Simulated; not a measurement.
# C4H2N2O at 3 levels of theory: results, times and hardware

C4H2N2O (SMILES N#Cc1cocn1) has 9 atoms, and is taken here as neutral and with spin multiplicity 1. A run at the CCSD(T)/def2-SVP level (108 basis functions) took 13 s, on 2 threads of an Intel Xeon at 2.7 GHz. Every run below took under a minute.

Neighbour distances: C–O 1.36 to 1.37 Å, C–N 1.17 to 1.40 Å, C–C 1.38 to 1.43 Å, C–H 1.09 to 1.10 Å. Single points, run with an electronic-structure code. Each one ran with 2 threads of an Intel Xeon at 2.7 GHz.
- MP2 (def2-TZVPP, 245 functions; 7 frozen orbitals): 8.1 s; energy −337.70862 hartree, correlation energy −1.22814 hartree
- CCSD(T) (def2-SVP, 108 functions; 7 frozen orbitals): 13 s; energy −337.15788 hartree, correlation energy −1.06719 hartree

No cost ratio is given, since the runs differ in settings.

Another geometry was used too. Neighbour distances: C–O 1.34 Å, C–N 1.14 to 1.37 Å, C–C 1.37 to 1.41 Å, C–H 1.07 Å. Single point, run with an electronic-structure code. Settings: def2-SVP (108 functions); no search from other starts. r²SCAN-D4 took 1.6 s on 2 threads of an Intel Xeon at 2.7 GHz. Result: energy −337.87370 hartree.

The CCSD(T)/def2-SVP run was launched with `dft run input.yaml --threads 2 --pin off --max-ram 4350MiB --events-out events.jsonl --progress --plain --runs-dir runs`.

Times are wall-clock times, each measured once on a host shared with other jobs, which makes it rough. The times of the program are those of a development build of December 2026. Unless noted, its times include a search for a lower state from other starts. The results hold for the settings shown, and need not be converged.
